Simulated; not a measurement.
How long does HSE06 take for YGa63O95?

The system is a supercell of composition YGa63O95 with a charge of +2 per cell. A run at the HSE06 level (159 atoms, 1×1×1 k mesh) took 32 s, on one NVIDIA H100 GPU and 4 threads of an AMD EPYC 7R13 (Zen 3). Every run below took under a minute.

Cell: 159 atoms, edges of 12.456, 12.333 and 11.754 Å, angles of 90°, 103.7° and 90°, 11.03 Å³ per atom. Single points with forces, computed with an electronic-structure code. Settings: no spin polarisation. Each one ran with one NVIDIA H100 GPU and 4 threads of an AMD EPYC 7R13 (Zen 3).

Method  Basis                         k mesh         Gap (eV)  Largest force (eV/Å)  Wall time
PBE     PAW (an earlier set), 420 eV  1×1×1 shifted  2.77      0.037                 4.2 s
r²SCAN  PAW (an earlier set), 500 eV  1×1×1          2.59      0.307                 4.7 s
HSE06   PAW (an earlier set), 420 eV  1×1×1          3.73      0.421                 32 s

No ratio to PBE is drawn for r²SCAN or HSE06, since the runs differ in settings.

Times are wall-clock times, each measured once on a host shared with other jobs, which makes it rough. Other jobs may have used the GPU too. The program was a development build of December 2026, and later builds may differ in speed. Gaps lie between the cell's highest filled and lowest empty level on the k mesh. The results hold for the settings shown, and need not be converged.
